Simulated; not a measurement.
# What LDA and CCSD(T) cost for SnSiH5Cl

SnSiH5Cl (SMILES Cl[SiH2][SnH3]) has 8 atoms, and is taken here as neutral and with spin multiplicity 1. A run at the CCSD(T)/def2-TZVPP level (204 basis functions) took 1.8 min, on 2 threads of an Arm Neoverse V1.

Neighbour distances: Sn–Si 2.56 Å, Si–Cl 2.06 Å, Sn–H 1.71 Å, Si–H 1.48 Å. Single points, run with an electronic-structure code. Settings: core potential. Each one ran with 2 threads of an Arm Neoverse V1.

| Method | Basis | Energy (hartree) | Correlation energy (hartree) | HOMO–LUMO gap (eV) | Dipole (D) | Wall time | Notes |
| --- | --- | --- | --- | --- | --- | --- | --- |
| LDA | def2-TZVPP (204 functions) | −964.01460 | – | 5.22 | – | 1.6 s |  |
| BLYP-D4 | def2-TZVPP (204 functions) | −966.98782 | – | 5.35 | – | 2.8 s |  |
| B97M-V | def2-TZVPP (204 functions) | −966.86229 | – | 5.87 | – | 14 s |  |
| r²SCAN-D4 | def2-TZVPP (204 functions) | −967.07195 | – | 5.90 | 1.17 | 7.0 s | also forces |
| CAM-B3LYP-D4 | def2-TZVPP (204 functions) | −967.05553 | – | 9.54 | – | 4.7 s |  |
| HSE06-D4 | def2-TZVPP (204 functions) | −966.76627 | – | 6.50 | – | 4.4 s |  |
| PBE0-D4 | def2-TZVPP (204 functions) | −966.78337 | – | 7.26 | – | 3.8 s |  |
| PBE-QIDH | def2-TZVPP (204 functions) | −966.41390 | – | – | – | 7.0 s | 14 frozen orbitals |
| MP2 | def2-QZVPP (372 functions) | −965.66666 | −0.89377 | – | – | 19 s | 14 frozen orbitals |
| RPA@PBE | def2-TZVPP (204 functions) | −965.77153 | −1.07323 | – | – | 6.5 s | 14 frozen orbitals |
| CCSD(T) | def2-TZVPP (204 functions) | −965.46769 | −0.71846 | – | – | 1.8 min | 14 frozen orbitals |

On like hardware and at like settings, PBE-QIDH/def2-TZVPP took about 4.5 times as long as LDA/def2-TZVPP, RPA@PBE/def2-TZVPP about 4.2 times and CCSD(T)/def2-TZVPP about 69 times. No ratio to LDA/def2-TZVPP is drawn for r²SCAN-D4/def2-TZVPP or MP2/def2-QZVPP, since the runs differ in settings.

The CCSD(T)/def2-TZVPP run was launched with `dft run in.yaml --threads 2 --pin off --events-out ev --progress --plain --max-ram 4352MiB`.

Times are wall-clock times, each measured once on a shared host, where other jobs can slow it. The times of the program are those of a development build of December 2026. Unless noted, its times include a search for a lower state from other starts. Results belong to these settings; their convergence is not shown here.
